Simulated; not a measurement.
# The cost of calculations on C3H2Cl2O2

C3H2Cl2O2 (SMILES OC1=C(Cl)C1(O)Cl) has 9 atoms, and is taken here as neutral and with spin multiplicity 1. A run at the CCSD(T)/def2-TZVPP level (267 basis functions) needed 5.6 min, on 4 threads of an Arm Neoverse V1. Every run below took under ten minutes.

Neighbour distances: C–Cl 1.68 to 1.79 Å, C–O 1.32 to 1.39 Å, C–C 1.31 to 1.47 Å, O–H 0.96 Å. Single points, run with an electronic-structure code. Each run used 4 threads of an Arm Neoverse V1.

| Method | Basis | Energy (hartree) | Correlation energy (hartree) | HOMO–LUMO gap (eV) | Dipole (D) | Wall time | Notes |
| --- | --- | --- | --- | --- | --- | --- | --- |
| LDA | def2-TZVPP (267 functions) | −1181.35086 | – | 5.23 | – | 1.7 s |  |
| revPBE-D4 | def2-TZVPP (267 functions) | −1186.20242 | – | 5.31 | – | 2.7 s |  |
| B97M-V | def2-TZVPP (267 functions) | −1186.13219 | – | 5.92 | – | 11 s |  |
| r²SCAN-D4 | def2-TZVPP (267 functions) | −1186.21824 | – | 5.81 | 2.83 | 7.0 s | also forces |
| BHLYP-D4 | def2-TZVPP (267 functions) | −1186.26651 | – | 9.23 | – | 5.0 s |  |
| HSE06-D4 | def2-TZVPP (267 functions) | −1185.80056 | – | 6.69 | – | 5.5 s |  |
| PBE0-D4 | def2-TZVPP (267 functions) | −1185.82883 | – | 7.46 | – | 4.7 s |  |
| B2PLYP | def2-TZVPP (267 functions) | −1185.95510 | – | – | – | 8.5 s | 15 frozen orbitals |
| MP2 | def2-QZVPP (485 functions) | −1184.97587 | −1.42500 | – | – | 29 s | 15 frozen orbitals |
| RPA@PBE | def2-TZVPP (267 functions) | −1185.46939 | −2.03677 | – | – | 7.0 s | 15 frozen orbitals |
| CCSD(T) | def2-TZVPP (267 functions) | −1184.92423 | −1.41039 | – | – | 5.6 min | 15 frozen orbitals |

With matching settings and hardware, B2PLYP/def2-TZVPP took about 5.0 times as long as LDA/def2-TZVPP, RPA@PBE/def2-TZVPP about 4.1 times and CCSD(T)/def2-TZVPP about 200 times. No ratio to LDA/def2-TZVPP is drawn for r²SCAN-D4/def2-TZVPP or MP2/def2-QZVPP, since the runs differ in settings.

The CCSD(T)/def2-TZVPP run was launched with `dft run in.yaml --threads 4 --pin off --events-out ev --progress --plain --max-ram 10444MiB`.

Each time is the wall time of a single run on a host shared with other jobs, which makes it rough. The program was a development build of December 2026, and later builds may differ in speed. Unless noted, its times include a search for a lower state from other starts. Results belong to these settings; their convergence is not shown here.
